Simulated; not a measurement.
# What PBE and PBE0 cost for Al2H4Br2

Al2H4Br2 has 8 atoms, and is taken here as neutral and with spin multiplicity 3, which need not be its ground state. A run at the PBE0-D4/def2-TZVP level (194 basis functions) needed 14 s, on 4 threads of an Arm Neoverse V1. Every run below took under a minute.

Neighbour distances: Al–Br 2.47 Å, Al–H 1.58 Å. Single points, computed with an electronic-structure code. Settings: def2-TZVP (194 functions); unrestricted; no search from other starts. Each run used 4 threads of an Arm Neoverse V1.

| Method | Energy (hartree) | Wall time | Notes |
| --- | --- | --- | --- |
| PBE-D4 | −5634.48713 | 4.5 s | started from an earlier run |
| r²SCAN-D4 | −5635.44571 | 12 s | started from an earlier run |
| PBE0-D4 | −5634.69263 | 14 s |  |

No ratio to PBE-D4 is drawn for r²SCAN-D4 or PBE0-D4, because of different settings or a start from an earlier run.

The PBE0-D4 run was launched with `dft run in.yaml --threads 4 --pin off --events-out ev --progress --plain --max-ram 3916MiB`.

Times are wall-clock times, each measured once on a host shared with other jobs, which makes it rough. The times of the program are those of a development build of December 2026. The results hold for the settings shown, and need not be converged.
